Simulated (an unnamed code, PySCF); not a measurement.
# C5H6F2O2 at 3 levels of theory: results, times and hardware

C5H6F2O2 (SMILES FC(F)OC1=CCOC1) has 15 atoms, and is taken here as neutral and with spin multiplicity 1.

Neighbour distances: C–F 1.34 to 1.36 Å, C–O 1.35 to 1.42 Å, C–C 1.32 to 1.50 Å, C–H 1.07 to 1.11 Å. Single points, computed with the unnamed code. Hardware for each run: 4 threads of an Arm Neoverse V1.
- r²SCAN-D4 (def2-SVP, 156 functions; no search from other starts): 2.2 s; energy −543.55367 hartree
- HF (STO-3G, 51 functions): 0.24 s; energy −534.26379 hartree

No cost ratio is given, since the runs differ in settings.

Neighbour distances: C–F 1.34 to 1.36 Å, C–O 1.35 to 1.42 Å, C–C 1.32 to 1.50 Å, C–H 1.07 to 1.11 Å. NMR calculation with field gradients, computed with PySCF 2.14.0 (with in-house routines). Settings: pcSseg-1 (183 functions); density fitting; PBE0. Result: mean C shielding 78.4 ppm, mean H shielding 26.38 ppm, HOMO–LUMO gap 7.28 eV.

The r²SCAN-D4/def2-SVP run was launched with `dft run input.yaml --threads 4 --pin off --max-ram 7830MiB --events-out events.jsonl --progress --plain --runs-dir runs`.

Times are wall-clock times, each measured once on a shared host, where other jobs can slow it. The unnamed code was a development build of December 2026, and later builds may differ in speed. Unless noted, its times include a search for a lower state from other starts. The results hold for the settings shown, and need not be converged.
